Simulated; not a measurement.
# The cost of calculations on Nb2PtB4

The system is a crystal of composition Nb2PtB4. A run at the r²SCAN level (7 atoms, 12×12×12 k mesh) took 59 s, on 1 thread of an Arm Neoverse V1. Every run below took under five minutes.

Starting cell: 7 atoms, space group R-3m, edges of 10.158 Å, angles of 17°, 11.21 Å³ per atom. Relaxation of cell and atoms, run with an electronic-structure code. Settings: plane waves to 420 eV with PAW; a 12×12×12 k mesh; no spin polarisation. PBE took 3.2 min on 1 thread of an Arm Neoverse V1. Result: relaxed volume 11.21 Å³/atom, no gap.

Another cell: 7 atoms, space group R-3m, edges of 10.118 Å, angles of 17.1°, 11.21 Å³ per atom. Single point with forces and stress, run with an electronic-structure code. Settings: plane waves to 500 eV with PAW; a 12×12×12 k mesh; no spin polarisation. r²SCAN took 59 s on 1 thread of an Arm Neoverse V1. Result: no gap, pressure −1.8 GPa, largest force 0.149 eV/Å.

The r²SCAN run was launched with `dft run input.yaml --threads 1 --pin off --max-ram 2560MiB --backend cpu --events-out ev --progress --plain --runs-dir out`.

Each time is the wall time of a single run on a host shared with other jobs, which makes it rough. The times of the program are those of a development build of December 2026. Results belong to these settings; their convergence is not shown here.
